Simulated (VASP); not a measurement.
# The cost of calculations on Zn2SnGeP4

The system is a periodic cell of composition Zn2SnGeP4. A run at the r²SCAN level (16 atoms, 1×1×1 shifted k mesh) needed 3.6 min in VASP, with 1 MPI rank on an AMD EPYC (Zen 5). Every run below took under five minutes.

Cell: 16 atoms, space group P1, edges of 5.547, 5.547 and 11.063 Å, angles of 90°, 21.27 Å³ per atom. Single points with forces and stress, run with VASP 6.6.1. Settings: a 1×1×1 shifted k mesh; no spin polarisation; symmetry off. Each run used 1 MPI rank on an AMD EPYC (Zen 5).
- PBEsol (plane waves to 550 eV with PAW (Ge_d, P, Sn_d, Zn)): 45 s; pressure −0.2 GPa, largest force 1.937 eV/Å
- revPBE-D3(BJ) (plane waves to 550 eV with PAW (Ge_d, P, Sn_d, Zn)): 46 s; pressure −1.3 GPa, largest force 2.039 eV/Å
- r²SCAN (plane waves to 600 eV with PAW (Ge_d, P, Sn_d, Zn)): 3.6 min; pressure 0.5 GPa, largest force 2.069 eV/Å
- HF (plane waves to 410 eV with PAW (Ge_d, P, Sn_d, Zn); PRECFOCK = Fast): 2.6 min; pressure 3.1 GPa, largest force 2.775 eV/Å

No ratio to PBEsol is drawn for r²SCAN, since the runs differ in settings. The forces show that the atoms are well away from equilibrium. The times of r²SCAN and HF include a first step with PBE, which took 59 s and 29 s.

Each step of the r²SCAN run was launched with `mpirun -np 1 vasp_std > vasp.out`.

Times are wall-clock times, each measured once on a shared host, where other jobs can slow it. The 1×1×1 mesh is coarse, and a denser one would cost more. Results belong to these settings; their convergence is not shown here.
